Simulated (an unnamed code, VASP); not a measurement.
# How long does r²SCAN take for Sr4Ti4O11?

The system is a supercell of composition Sr4Ti4O11 with a charge of +2 per cell. A relaxation of the atoms at the r²SCAN level (19 atoms, 2×2×2 shifted k mesh) took 57 s in the unnamed code, on 8 threads of an AMD EPYC (Zen 3).

Starting cell: 19 atoms, edges of 6.768 Å, angles of 109.5°, 12.56 Å³ per atom. Relaxation of the atoms, computed with the unnamed code. Further output: fields on a grid. Settings: plane waves to 500 eV with PAW; a 2×2×2 shifted k mesh; no spin polarisation. r²SCAN took 57 s on 8 threads of an AMD EPYC (Zen 3). Result: gap 2.30 eV.

Another structure of this composition: 19 atoms, edges of 6.740 Å, angles of 109.5°, 12.40 Å³ per atom. Single point with forces, stress and fields on a grid, computed with VASP 6.6.1. Settings: plane waves to 520 eV with PAW (O, Sr_sv, Ti_sv); a 3×3×3 k mesh; no spin polarisation; PBEsol with 1 MPI rank on an Intel Xeon Platinum 8259CL (Cascade Lake). Result: largest force 0.069 eV/Å.

The r²SCAN run was launched with `dft run input.yaml --threads 8 --pin off --max-ram 20480MiB --backend cpu --events-out ev --progress --plain --runs-dir out`.

Times are wall-clock times, each measured once on a host shared with other jobs, which makes it rough. The times of the unnamed code are those of a development build of December 2026. Gaps lie between the cell's highest filled and lowest empty level on the k mesh. Results belong to these settings; their convergence is not shown here.
